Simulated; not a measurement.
Timings for CH5BSi: r²SCAN, CCSD(T) and more

CH5BSi (SMILES C[B][SiH2+]) has 8 atoms, and is taken here with a charge of +1 and with spin multiplicity 2. A run at the CCSD(T)/def2-SVP level (71 basis functions) finished in 4.8 s, on 1 thread of an Intel Xeon 6975P-C (Granite Rapids).

Neighbour distances: B–Si 1.92 Å, B–C 1.48 Å, Si–H 1.48 Å, C–H 1.11 Å. Single points, computed with an electronic-structure code. Settings: unrestricted. Each one ran with 1 thread of an Intel Xeon 6975P-C (Granite Rapids).

Method   Basis                       Energy (hartree)  Correlation energy (hartree)  Wall time  Notes
PBE0     def2-TZVPD (162 functions)  −354.91005        –                             6.0 s      also forces
MP2      def2-TZVPP (174 functions)  −354.44725        −0.34420                      5.7 s      7 frozen orbitals
CCSD(T)  def2-SVP (71 functions)     −354.26859        −0.33994                      4.8 s      7 frozen orbitals

No ratio to PBE0/def2-TZVPD is drawn for MP2/def2-TZVPP or CCSD(T)/def2-SVP, since the runs differ in settings.

Another geometry was used too. Neighbour distances: B–Si 1.88 Å, B–C 1.50 Å, Si–H 1.46 Å, C–H 1.09 to 1.10 Å. Single point, run with an electronic-structure code. Settings: def2-SVP (71 functions); unrestricted; no search from other starts. r²SCAN-D4 took 1.8 s on 1 thread of an Intel Xeon 6975P-C (Granite Rapids). Result: energy −354.87673 hartree.

The CCSD(T)/def2-SVP run was launched with:
    dft run input.yaml --threads 1 --pin off --max-ram 2610MiB --events-out events.jsonl --progress --plain --runs-dir runs

Each time is the wall time of a single run on a host shared with other jobs, which makes it rough. The times of the program are those of a development build of December 2026. Unless noted, its times include a search for a lower state from other starts. Results belong to these settings; their convergence is not shown here.
